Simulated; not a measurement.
# In2Te3: results and run times by method

The system is a crystal of composition In2Te3. A run at the HSE06 level (5 atoms, 4×4×4 k mesh) needed 4.0 min, on one NVIDIA H100 GPU and 2 threads of an AMD EPYC 7R13 (Zen 3). Every run below took under five minutes.

Cell: 5 atoms, space group Imm2, edges of 7.703 Å, angles of 146.7°, 60.3° and 131.3°, 37.38 Å³ per atom. Single points with forces and stress, run with an electronic-structure code. Settings: no spin polarisation.
- PBE (plane waves to 420 eV with PAW; 6×6×6 mesh; also fields on a grid): 19 s on 4 threads of an Arm Neoverse N1; gap 0.19 eV, pressure 1.1 GPa, largest force 0.237 eV/Å
- r²SCAN (plane waves to 500 eV with PAW; 6×6×6 mesh): 41 s on 2 threads of an Arm Neoverse V2; gap 0.56 eV, pressure 0.0 GPa, largest force 0.005 eV/Å
- HSE06 (plane waves to 420 eV with PAW; 4×4×4 mesh; also bands on a path): 4.0 min on one NVIDIA H100 GPU and 2 threads of an AMD EPYC 7R13 (Zen 3); gap 0.92 eV, pressure −0.2 GPa, largest force 0.073 eV/Å
- PBE0 (plane waves to 420 eV with PAW; 4×4×4 mesh; also bands on a path): 4.1 min on one NVIDIA H100 GPU and 2 threads of an AMD EPYC 7R13 (Zen 3); gap 1.54 eV, pressure −0.3 GPa, largest force 0.092 eV/Å

No ratio to PBE is drawn for r²SCAN, HSE06 or PBE0, since the runs differ in hardware and settings.

Starting cell: 5 atoms, space group Imm2, edges of 7.753 Å, angles of 146.5°, 60.4° and 131.3°, 38.26 Å³ per atom. Relaxations of cell and atoms, run with an electronic-structure code. Settings: a 6×6×6 k mesh; no spin polarisation. Each one ran with 4 threads of an Arm Neoverse V1.
- PBEsol (plane waves to 420 eV with PAW; also fields on a grid): 56 s; relaxed volume 35.04 Å³/atom, gap 0.10 eV
- r²SCAN (plane waves to 500 eV with PAW): 80 s; relaxed volume 37.38 Å³/atom, gap 0.56 eV

No ratio is drawn from the two times, since the runs differ in settings.

The r²SCAN (relaxation) run was launched with `dft run input.yaml --threads 4 --pin off --max-ram 5529MiB --backend cpu --events-out ev --progress --plain --runs-dir out`.

Times are wall-clock times, each measured once on a shared host, where other jobs can slow it. Other jobs may have used the GPU too. The times of the program are those of a development build of December 2026. Gaps are read on the k mesh, which can miss the band edges. Results belong to these settings; their convergence is not shown here.
